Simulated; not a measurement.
# Li64O31F: results and run times by method

The system is a supercell of composition Li64O31F. A run at the HSE06 level (96 atoms, 1×1×1 shifted k mesh) took 23 s, on one NVIDIA GB200 GPU and 8 threads of an Arm Neoverse V2. Every run below took under a minute.

Cell: 96 atoms, edges of 9.160 Å, angles of 90°, 8.01 Å³ per atom. Single points with forces, populations and analysis of states, run with an electronic-structure code. Settings: a 1×1×1 shifted k mesh; spin-polarised; symmetry off. Hardware for each run: one NVIDIA GB200 GPU and 8 threads of an Arm Neoverse V2.
- r²SCAN (plane waves to 500 eV with PAW): 5.1 s; gap 1.16 eV, largest force 0.380 eV/Å, net moment 1.00 μB
- HSE06 (plane waves to 420 eV with PAW): 23 s; gap 1.55 eV, largest force 0.347 eV/Å, net moment 1.00 μB

No ratio is drawn from the two times, since the runs differ in settings.

The HSE06 run was launched with `dft run in.yaml --threads 8 --pin off --max-ram 118750MiB --runs-dir r --events-out ev --progress --plain --backend cuda --devices 0, --max-vram 170GiB`.

Times are wall-clock times, each measured once on a shared host, where other jobs can slow it. Other jobs may have used the GPU too. The program was a development build of December 2026, and later builds may differ in speed. With spin, its times can include a search for a lower state. Gaps lie between the cell's highest filled and lowest empty level on the k mesh. Results belong to these settings; their convergence is not shown here.
